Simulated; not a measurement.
# How long does BHLYP take for GeH3OCl2F?

GeH3OCl2F has 8 atoms, and is taken here as neutral and with spin multiplicity 1. A geometry optimisation at the BHLYP-D4/def2-SVP level (111 basis functions) finished in 38 s, on 2 threads of an AMD EPYC 9R45 (Zen 5). Every run below took under a minute.

Neighbour distances at the start include: Ge–Cl 2.12 to 2.14 Å, Ge–O 1.75 Å, Ge–H 1.54 Å, F–H 0.92 Å. No bond of normal length joins GeH2OCl2 and HF, which come within 1.87 Å. Geometry optimisation, computed with an electronic-structure code. Settings: def2-SVP (111 functions). BHLYP-D4 took 38 s on 2 threads of an AMD EPYC 9R45 (Zen 5). Result: energy −3173.60714 hartree, dipole 1.47 D.

Neighbour distances at the start include: Ge–Cl 2.17 to 2.18 Å, Ge–O 1.78 Å, Ge–H 1.53 Å, F–H 0.93 Å. No bond of normal length joins GeH2OCl2 and HF, which come within 2.20 Å. Geometry optimisation, run with an electronic-structure code. Settings: def2-SVP (111 functions). PBE took 12 s on 4 threads of an Arm Neoverse V1. Result: energy −3172.82916 hartree, dipole 1.86 D.

The BHLYP-D4 run was launched with `dft run input.yaml --threads 2 --pin off --max-ram 3072MiB --backend cpu --events-out ev --progress --plain --runs-dir out`.

Each time is the wall time of a single run on a shared host, where other jobs can slow it. The times of the program are those of a development build of December 2026. Unless noted, its times include a search for a lower state from other starts. Results belong to these settings; their convergence is not shown here.
